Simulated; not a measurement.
# The cost of calculations on C3H10AlO

C3H10AlO (SMILES C[OH+][Al]([CH3])[CH3]) has 15 atoms, and is taken here with a charge of +1 and with spin multiplicity 1. A run at the CCSD(T)/def2-SVP level (124 basis functions) took 17 s, on 2 threads of an Arm Neoverse V1. Every run below took under a minute.

Neighbour distances include: Al–O 1.91 Å, Al–C 1.94 Å, C–O 1.48 Å, O–H 0.98 Å. Single points, run with an electronic-structure code. Hardware for each run: 2 threads of an Arm Neoverse V1.
- MP2 (def2-TZVPP, 306 functions; 9 frozen orbitals): 9.0 s; energy −436.95964 hartree, correlation energy −0.84402 hartree
- CCSD(T) (def2-SVP, 124 functions; 9 frozen orbitals): 17 s; energy −436.56902 hartree, correlation energy −0.76113 hartree

No ratio is drawn from the two times, since the runs differ in settings.

Another geometry was used too. Neighbour distances include: Al–O 1.88 Å, Al–C 1.97 Å, C–O 1.44 Å, O–H 0.97 Å. Single point, computed with an electronic-structure code. Settings: def2-SVP (124 functions); no search from other starts. r²SCAN-D4 took 2.5 s on 2 threads of an Arm Neoverse V1. Result: energy −437.41593 hartree.

The CCSD(T)/def2-SVP run was launched with `dft run input.yaml --threads 2 --pin off --max-ram 4350MiB --events-out events.jsonl --progress --plain --runs-dir runs`.

Each time is the wall time of a single run on a host shared with other jobs, which makes it rough. The times of the program are those of a development build of December 2026. Unless noted, its times include a search for a lower state from other starts. Results belong to these settings; their convergence is not shown here.
